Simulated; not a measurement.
# The cost of calculations on CH3ClGeSi

CH3ClGeSi (SMILES C=[Si]=[GeH][Cl]) has 7 atoms, and is taken here as neutral and with spin multiplicity 1. A run at the r²SCAN-D4/def2-SVP level (97 basis functions) took 2.1 s, on 2 threads of an Arm Neoverse V1. Every run below took under ten seconds.

Neighbour distances include: Ge–Cl 2.21 Å, Ge–Si 2.52 Å, Si–C 1.76 Å, Ge–H 1.77 Å. Single points, run with an electronic-structure code. Hardware for each run: 2 threads of an Arm Neoverse V1.

| Method | Basis | Energy (hartree) | Wall time | Notes |
| --- | --- | --- | --- | --- |
| r²SCAN-D4 | def2-SVP (97 functions) | −2865.93142 | 2.1 s | no search from other starts |
| HF | STO-3G (44 functions) | −2830.95227 | 0.22 s |  |

No cost ratio is given, since the runs differ in settings.

The r²SCAN-D4/def2-SVP run was launched with `dft run input.yaml --threads 2 --pin off --max-ram 4350MiB --events-out events.jsonl --progress --plain --runs-dir runs`.

Each time is the wall time of a single run on a shared host, where other jobs can slow it. The program was a development build of December 2026, and later builds may differ in speed. Unless noted, its times include a search for a lower state from other starts. The results hold for the settings shown, and need not be converged.
